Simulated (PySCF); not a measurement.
# The cost of calculations on C6H14OP

C6H14OP (SMILES COC[PH+](C)C1CC1) has 22 atoms, and is taken here with a charge of +1 and with spin multiplicity 1. An NMR calculation at the PBE0/pcSseg-1 level (213 basis functions) needed 35 s in PySCF, on 1 thread of an Arm Neoverse V1.

Neighbour distances include: C–P 1.78 to 1.82 Å, C–O 1.38 to 1.42 Å, C–C 1.49 to 1.51 Å, P–H 1.41 Å. NMR calculations, computed with PySCF 2.14.0 (with in-house routines). Settings: pcSseg-1 (213 functions); density fitting. Hardware for each run: 1 thread of an Arm Neoverse V1.

| Method | Mean C shielding (ppm) | Mean H shielding (ppm) | HOMO–LUMO gap (eV) | Wall time | Notes |
| --- | --- | --- | --- | --- | --- |
| PBE0 | 161.0 | 28.66 | 8.64 | 35 s | continuum solvent, dimethylsulfoxide |
| ωB97X-D | 160.7 | 28.80 | 11.84 | 47 s |  |

No cost ratio is given, since the runs differ in settings.

Times are wall-clock times, each measured once on a shared host, where other jobs can slow it. Results belong to these settings; their convergence is not shown here.
